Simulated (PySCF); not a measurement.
How long does PBE0 take for C6H12O2?

C6H12O2 (SMILES C=CC(OC)OCC) has 20 atoms, and is taken here as neutral and with spin multiplicity 1. An NMR calculation at the PBE0/pcSseg-1 level (196 basis functions) took 50 s in PySCF, on 1 thread of an Intel Xeon at 2.7 GHz. Every run below took under a minute.

Neighbour distances: C–O 1.38 to 1.42 Å, C–C 1.32 to 1.52 Å, C–H 1.08 to 1.12 Å. NMR calculations with field gradients, computed with PySCF 2.14.0 (with in-house routines). Settings: density fitting. Each run used 1 thread of an Intel Xeon at 2.7 GHz.

Method  Basis                     Mean C shielding (ppm)  Mean H shielding (ppm)  HOMO–LUMO gap (eV)  Wall time
PBE0    pcSseg-1 (196 functions)  99.8                    28.13                   7.61                50 s
X3LYP   cc-pVDZ (172 functions)   112.5                   28.31                   7.34                50 s

No ratio is drawn from the two times, since the runs differ in settings.

Times are wall-clock times, each measured once on a host shared with other jobs, which makes it rough. The results hold for the settings shown, and need not be converged.
